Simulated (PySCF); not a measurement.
# How long does PBE0 take for C5H13NSi?

C5H13NSi (SMILES CCCC1C[SiH]1N) has 20 atoms, and is taken here as neutral and with spin multiplicity 1. An NMR calculation at the PBE0/pcSseg-1 level (191 basis functions) needed 29 s in PySCF, on 1 thread of an Arm Neoverse V2. Every run below took under a minute.

Neighbour distances include: Si–N 1.72 Å, Si–C 1.88 to 1.89 Å, C–C 1.51 to 1.55 Å, Si–H 1.45 Å. NMR calculations, run with PySCF 2.14.0 (with in-house routines). Settings: pcSseg-1 (191 functions); density fitting. Hardware for each run: 1 thread of an Arm Neoverse V2.
- KT3: 32 s; mean C shielding 160.5 ppm, mean H shielding 30.63 ppm, HOMO–LUMO gap 4.97 eV
- PBE0 (also field gradients and fields on a grid): 29 s; mean C shielding 164.3 ppm, mean H shielding 30.62 ppm, HOMO–LUMO gap 7.02 eV

No cost ratio is given, since the runs differ in settings.

Times are wall-clock times, each measured once on a shared host, where other jobs can slow it. The results hold for the settings shown, and need not be converged.
